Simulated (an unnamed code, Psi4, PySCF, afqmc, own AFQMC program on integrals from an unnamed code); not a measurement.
# C2H4O: results and run times by method

C2H4O has 7 atoms, and is taken here with a charge of +1 and with spin multiplicity 2.

Neighbour distances: C–O 1.20 Å, C–C 1.49 Å, C–H 1.09 to 1.11 Å. Single points, run with the unnamed code. Settings: def2-SVPD (95 functions); unrestricted. Each one ran with 1 thread of an Arm Neoverse V2.

| Method | Energy (hartree) | Correlation energy (hartree) | Wall time | Notes |
| --- | --- | --- | --- | --- |
| PBE | −153.17093 | – | 7.8 s |  |
| revPBE | −153.31670 | – | 7.8 s |  |
| r²SCAN | −153.26499 | – | 15 s |  |
| HF | −152.48102 | – | 3.9 s |  |
| B3LYP | −153.35326 | – | 9.9 s |  |
| PBE0 | −153.17527 | – | 9.9 s |  |
| ωB97M-V | −153.27870 | – | 62 s |  |
| B2PLYP | −153.19797 | – | 11 s | 3 frozen orbitals |
| MP2 | −152.89587 | −0.41485 | 3.9 s | 3 frozen orbitals |
| RPA@PBE | −153.16221 | −0.73109 | 13 s | 3 frozen orbitals |
| CCSD(T) | −152.95562 | −0.47460 | 70 s | 3 frozen orbitals |

No ratio to PBE is drawn for the higher levels, because of different settings or searches for a lower state. MP2 gives 87 % of the correlation energy of CCSD(T).

The geometry is the same as above. Single points, run with Psi4 1.11. Settings: def2-SVPD (95 functions); unrestricted.

| Method | Energy (hartree) | Correlation energy (hartree) | Notes |
| --- | --- | --- | --- |
| PBE | −153.17093 | – |  |
| r²SCAN | −153.26499 | – |  |
| HF | −152.48102 | – |  |
| ωB97M-V | −153.27870 | – |  |
| DSD-PBEP86 | −153.03737 | – | 3 frozen orbitals; density fitting for correlation |
| MP2 | −152.89587 | −0.41485 | 3 frozen orbitals |
| MP3 | −152.92585 | −0.44484 | 3 frozen orbitals |
| CCSD(T) | −152.95562 | −0.47460 | 3 frozen orbitals |

MP2 gives 87 % of the correlation energy of CCSD(T). The T1 diagnostic reaches 0.047, so coupled cluster is less dependable here than usual.

Another geometry was used too. Neighbour distances: C–O 1.20 Å, C–C 1.50 Å, C–H 1.10 to 1.12 Å. The geometry need not be a minimum. Single point, computed with afqmc (an in-house AFQMC program). Settings: def2-TZVP (117 functions); unrestricted; 17 correlated electrons; integrals made beforehand. AFQMC/CISD (phaseless, with the CISD trial state; statistical error 0.36 millihartree) result: energy −153.20639 hartree.

Neighbour distances: C–O 1.20 Å, C–C 1.49 Å, C–H 1.09 to 1.11 Å. Single points, computed with PySCF 2.14.0. Settings: def2-SVPD (95 functions); unrestricted.

| Method | Energy (hartree) | Correlation energy (hartree) | Notes |
| --- | --- | --- | --- |
| PBE | −153.17093 | – |  |
| r²SCAN | −153.26499 | – |  |
| PBE0 | −153.17527 | – |  |
| B2PLYP | −153.19797 | – | 3 frozen orbitals |
| CCSD(T) | −152.95562 | −0.47460 | 3 frozen orbitals |

The AFQMC/CISD/def2-TZVP run was launched with `afqmc ham --method phaseless --trial cisd --walkers 1000 --populations 20 --least-time 60 --time-step 0.005 --steps-per-block 50 --equilibration-blocks 28 --max-blocks 4000 --target-error 0.00024 --factor-cut 1e-05 --start spin_pure --seed 3257 --release-times 0.24,0.51,0.99,1.5 --release-step 0.03 --release-every 4 --taylor-order 6`.

Times are wall-clock times, each measured once on a shared host, where other jobs can slow it. The unnamed code was a development build of December 2026, and later builds may differ in speed. Unless noted, its times include a search for a lower state from other starts. The results hold for the settings shown, and need not be converged.
